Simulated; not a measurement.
# What r²SCAN and MP2 cost for InAlOF2

InAlOF2 (SMILES [F][Al]([F])[O][In]) has 5 atoms, and is taken here as neutral and with spin multiplicity 1. A run at the MP2/def2-TZVPP level (185 basis functions) needed 2.8 s, on 1 thread of an AMD EPYC 9R45 (Zen 5). Every run below took under ten seconds.

Neighbour distances: In–O 2.04 Å, Al–F 1.66 Å, Al–O 1.67 Å. Single points, run with an electronic-structure code. Settings: core potential. Each one ran with 1 thread of an AMD EPYC 9R45 (Zen 5).

| Method | Basis | Energy (hartree) | Correlation energy (hartree) | HOMO–LUMO gap (eV) | Dipole (D) | Wall time | Notes |
| --- | --- | --- | --- | --- | --- | --- | --- |
| PBE0 | def2-TZVPD (219 functions) | −707.49082 | – | 5.96 | 4.55 | 6.0 s | also forces |
| MP2 | def2-TZVPP (185 functions) | −706.35458 | −1.07664 | – | – | 2.8 s | 12 frozen orbitals |
| CCSD(T) | def2-SVP (86 functions) | −705.53496 | −0.70447 | – | – | 3.9 s | 12 frozen orbitals |

No ratio to PBE0/def2-TZVPD is drawn for MP2/def2-TZVPP or CCSD(T)/def2-SVP, since the runs differ in settings.

Another geometry was used too. Neighbour distances: In–O 2.03 Å, Al–F 1.65 Å, Al–O 1.64 Å. Single point, computed with an electronic-structure code. Settings: def2-SVP (86 functions); no search from other starts; core potential. r²SCAN-D4 took 1.1 s on 1 thread of an AMD EPYC 9R45 (Zen 5). Result: energy −707.35666 hartree, HOMO–LUMO gap 4.77 eV.

The MP2/def2-TZVPP run was launched with `dft run input.yaml --threads 1 --pin off --max-ram 2610MiB --events-out events.jsonl --progress --plain --runs-dir runs`.

Times are wall-clock times, each measured once on a host shared with other jobs, which makes it rough. The times of the program are those of a development build of December 2026. Unless noted, its times include a search for a lower state from other starts. Results belong to these settings; their convergence is not shown here.
